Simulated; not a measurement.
CH4BrSi2: results and run times by method

CH4BrSi2 (SMILES [SiH2]C[Si]Br) has 8 atoms, and is taken here as neutral and with spin multiplicity 2. A run at the r²SCAN-D4/def2-SVP level (102 basis functions) needed 2.8 s, on 2 threads of an Intel Xeon Platinum 8375C (Ice Lake). Every run below took under ten seconds.

Neighbour distances: Si–Br 2.32 Å, Si–C 1.90 to 1.92 Å, Si–H 1.45 to 1.46 Å, C–H 1.09 Å. Single points, run with an electronic-structure code. Settings: unrestricted. Each one ran with 2 threads of an Intel Xeon Platinum 8375C (Ice Lake).

Method     Basis                     Energy (hartree)  Wall time  Notes
r²SCAN-D4  def2-SVP (102 functions)  −3193.00973       2.8 s      no search from other starts
HF         STO-3G (45 functions)     −3155.57041       1.1 s

No cost ratio is given, since the runs differ in settings.

The r²SCAN-D4/def2-SVP run was launched with:
    dft run input.yaml --threads 2 --pin off --max-ram 4350MiB --events-out events.jsonl --progress --plain --runs-dir runs

Times are wall-clock times, each measured once on a host shared with other jobs, which makes it rough. The program was a development build of December 2026, and later builds may differ in speed. Unless noted, its times include a search for a lower state from other starts. The results hold for the settings shown, and need not be converged.
